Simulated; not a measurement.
CH3FGa2Si at 2 levels of theory: results, times and hardware

CH3FGa2Si has 8 atoms, and is taken here as neutral and with spin multiplicity 1. A run at the r²SCAN-D4/def2-SVP level (125 basis functions) needed 2.0 s, on 2 threads of an Intel Xeon Platinum 8488C (Sapphire Rapids).

Neighbour distances: Ga–Si 2.77 Å, Ga–F 2.13 Å, Si–C 1.78 Å, C–H 1.08 to 1.09 Å. No bond of normal length joins CH2GaSi, GaF and H, which come within 2.29 Å. Single points, computed with an electronic-structure code. Each run used 2 threads of an Intel Xeon Platinum 8488C (Sapphire Rapids).

Method     Basis                     Energy (hartree)  HOMO–LUMO gap (eV)  Wall time  Notes
r²SCAN-D4  def2-SVP (125 functions)  −4278.10535       2.84                2.0 s      no search from other starts
HF         STO-3G (58 functions)     −4224.19083       –                   6.3 s

No cost ratio is given, since the runs differ in settings.

The r²SCAN-D4/def2-SVP run was launched with:
    dft run input.yaml --threads 2 --pin off --max-ram 4350MiB --events-out events.jsonl --progress --plain --runs-dir runs

Times are wall-clock times, each measured once on a shared host, where other jobs can slow it. The program was a development build of December 2026, and later builds may differ in speed. Unless noted, its times include a search for a lower state from other starts. The results hold for the settings shown, and need not be converged.
